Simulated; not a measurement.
# CH3NNa: results and run times by method

CH3NNa has 6 atoms, and is taken here with a charge of −1 and with spin multiplicity 1. A run at the CCSD(T)/def2-TZVPPD level (160 basis functions) needed 33 s, on 2 threads of an Arm Neoverse V2.

Neighbour distances: C–N 1.26 Å, N–H 1.03 Å, C–H 1.09 to 1.10 Å. No bond of normal length joins CH3N and Na, which come within 3.60 Å. Single points, computed with an electronic-structure code. Settings: def2-TZVPPD (160 functions). Each one ran with 2 threads of an Arm Neoverse V2.

| Method | Energy (hartree) | Correlation energy (hartree) | HOMO–LUMO gap (eV) | Wall time | Notes |
| --- | --- | --- | --- | --- | --- |
| PBE-D4 | −256.73999 | – | – | 2.7 s |  |
| r²SCAN-D4 | −256.87619 | – | – | 4.9 s |  |
| B3LYP-D4 | −256.99843 | – | – | 2.9 s |  |
| PBE0-D4 | −256.75636 | – | 1.63 | 2.0 s |  |
| ωB97M-V | −256.90475 | – | – | 9.0 s |  |
| CCSD(T) | −256.52582 | −0.60719 | – | 33 s | 3 frozen orbitals |

On like hardware and at like settings, r²SCAN-D4 took about 1.8 times as long as PBE-D4, ωB97M-V about 3.3 times and CCSD(T) about 12 times. The highest filled level lies above zero in at least one run, where the extra charge is then held only by the finite basis.

The CCSD(T) run was launched with `dft run in.yaml --threads 2 --pin off --events-out ev --progress --plain --max-ram 4352MiB`.

Times are wall-clock times, each measured once on a shared host, where other jobs can slow it. The program was a development build of December 2026, and later builds may differ in speed. Unless noted, its times include a search for a lower state from other starts. Results belong to these settings; their convergence is not shown here.
